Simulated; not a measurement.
# The cost of calculations on Hg3CdTe4

The system is a crystal of composition Hg3CdTe4. A run at the HSE06 level (8 atoms, 4×4×4 k mesh) needed 2.5 min, on one NVIDIA H100 GPU and 2 threads of an AMD EPYC 7R13 (Zen 3). Every run below took under five minutes.

Cell: 8 atoms, space group I-42m, edges of 8.047 Å, angles of 131.8°, 131.8° and 70.5°, 35.45 Å³ per atom. Single points with forces and stress, run with an electronic-structure code. Settings: no spin polarisation.

| Method | Basis | k mesh | Gap (eV) | Pressure (GPa) | Largest force (eV/Å) | Wall time | Hardware | Notes |
| --- | --- | --- | --- | --- | --- | --- | --- | --- |
| PBE | PAW, 420 eV | 6×6×6 | none | 1.2 | 0.022 | 66 s | 2 threads, AMD EPYC 7R13 (Zen 3) | also bands on a path |
| r²SCAN | PAW, 500 eV | 4×4×4 | none | 0.0 | 0.000 | 14 s | 2 threads, Intel Xeon 6975P-C (Granite Rapids) |  |
| HSE06 | PAW, 420 eV | 4×4×4 | 0.27 | −0.1 | 0.036 | 2.5 min | 1 × NVIDIA H100 + 2 threads, AMD EPYC 7R13 (Zen 3) | also bands on a path |

No ratio to PBE is drawn for r²SCAN or HSE06, since the runs differ in hardware and settings.

Starting cell: 8 atoms, space group I-42m, edges of 8.135 Å, angles of 131.8°, 131.8° and 70.5°, 36.63 Å³ per atom. Relaxation of cell and atoms, computed with an electronic-structure code. Settings: plane waves to 500 eV with PAW; a 6×6×6 k mesh; no spin polarisation. r²SCAN took 3.1 min on 2 threads of an AMD EPYC 7R13 (Zen 3). Result: relaxed volume 35.45 Å³/atom, no gap.

The r²SCAN (relaxation) run was launched with `dft run input.yaml --threads 2 --pin off --max-ram 29491MiB --backend cpu --events-out ev --progress --plain --runs-dir out`.

Each time is the wall time of a single run on a shared host, where other jobs can slow it. Other jobs may have used the GPU too. The program was a development build of December 2026, and later builds may differ in speed. Gaps are read on the k mesh, which can miss the band edges. Results belong to these settings; their convergence is not shown here.
